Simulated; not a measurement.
How long does PBE0 take for C3H12Cl6In3N3?

C3H12Cl6In3N3 has 27 atoms, and is taken here with a charge of −1 and with spin multiplicity 2. A run at the PBE0-D4/def2-TZVP level (630 basis functions) needed 6.5 s, on one NVIDIA H100 GPU and 2 threads of an AMD EPYC 7R13 (Zen 3), building on an earlier run. Every run below took under ten seconds.

Neighbour distances include: In–In 3.49 to 3.53 Å, In–Cl 2.40 to 2.86 Å, In–N 2.18 to 2.32 Å, C–N 1.47 to 1.48 Å. Single points, run with an electronic-structure code. Settings: def2-TZVP (630 functions); unrestricted; no search from other starts; density fitting; core potential; started from an earlier run. Each one ran with one NVIDIA H100 GPU and 2 threads of an AMD EPYC 7R13 (Zen 3).

Method   Energy (hartree)  Wall time
PBE-D4   −3616.68371       7.0 s
PBE0-D4  −3616.92685       6.5 s

No cost ratio is given, because of a start from an earlier run.

The PBE0-D4 run was launched with:
    dft run in.yaml --threads 2 --pin off --events-out ev --progress --plain --max-ram 22528MiB --backend cuda --devices 0, --max-vram 18GiB

Times are wall-clock times, each measured once on a host shared with other jobs, which makes it rough. Other jobs may have used the GPU too. The times of the program are those of a development build of December 2026. Results belong to these settings; their convergence is not shown here.
